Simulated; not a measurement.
# Ti16Si32O: results and run times by method

The system is a supercell of composition Ti16Si32O. A run at the r²SCAN level (49 atoms, 2×2×2 k mesh) took 36 s, on 8 threads of an Intel Xeon Platinum 8259CL (Cascade Lake).

Cell: 49 atoms, edges of 9.568, 9.568 and 9.814 Å, angles of 104.3°, 104.3° and 119.7°, 13.89 Å³ per atom. Single points with forces, run with an electronic-structure code. Settings: no spin polarisation. Hardware for each run: 8 threads of an Intel Xeon Platinum 8259CL (Cascade Lake).
- PBE (plane waves to 420 eV with PAW (an earlier set); 4×4×3 mesh): 2.0 min; no gap, largest force 0.293 eV/Å
- PBEsol (plane waves to 420 eV with PAW (an earlier set); 2×2×2 mesh): 17 s; no gap, largest force 0.133 eV/Å
- r²SCAN (plane waves to 500 eV with PAW (an earlier set); 2×2×2 mesh): 36 s; no gap, largest force 0.388 eV/Å

No ratio to PBE is drawn for r²SCAN, since the runs differ in settings.

The r²SCAN run was launched with `dft run input.yaml --threads 8 --pin off --max-ram 18841MiB --backend cpu --events-out ev --progress --plain --runs-dir out`.

Each time is the wall time of a single run on a host shared with other jobs, which makes it rough. The program was a development build of December 2026, and later builds may differ in speed. The results hold for the settings shown, and need not be converged.
